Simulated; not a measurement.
# BNH5Cl at 2 levels of theory: results, times and hardware

BNH5Cl has 8 atoms, and is taken here as neutral and with spin multiplicity 1. A geometry optimisation at the B3LYP-D4/def2-mTZVP level (75 basis functions) needed 30 s, on 1 thread of an Arm Neoverse V1.

Neighbour distances at the start: B–Cl 1.83 Å, N–H 1.01 to 1.04 Å, B–H 1.18 Å. No bond of normal length joins BH2Cl and NH3, which come within 2.58 Å. Geometry optimisation, computed with an electronic-structure code. Settings: def2-mTZVP (75 functions). B3LYP-D4 took 30 s on 1 thread of an Arm Neoverse V1. Result: energy −542.93098 hartree, dipole 6.36 D.

Neighbour distances at the start: B–Cl 1.83 Å, N–H 1.02 to 1.04 Å, B–H 1.20 Å. No bond of normal length joins BH2Cl and NH3, which come within 2.58 Å. Geometry optimisation, computed with an electronic-structure code. Settings: def2-SVP (71 functions). r²SCAN-D4 took 63 s on 1 thread of an Arm Neoverse V1. Result: energy −542.57905 hartree, dipole 6.29 D.

The B3LYP-D4/def2-mTZVP run was launched with `dft run input.yaml --threads 1 --pin off --max-ram 2048MiB --backend cpu --events-out ev --progress --plain --runs-dir out`.

Times are wall-clock times, each measured once on a shared host, where other jobs can slow it. The program was a development build of December 2026, and later builds may differ in speed. Unless noted, its times include a search for a lower state from other starts. Results belong to these settings; their convergence is not shown here.
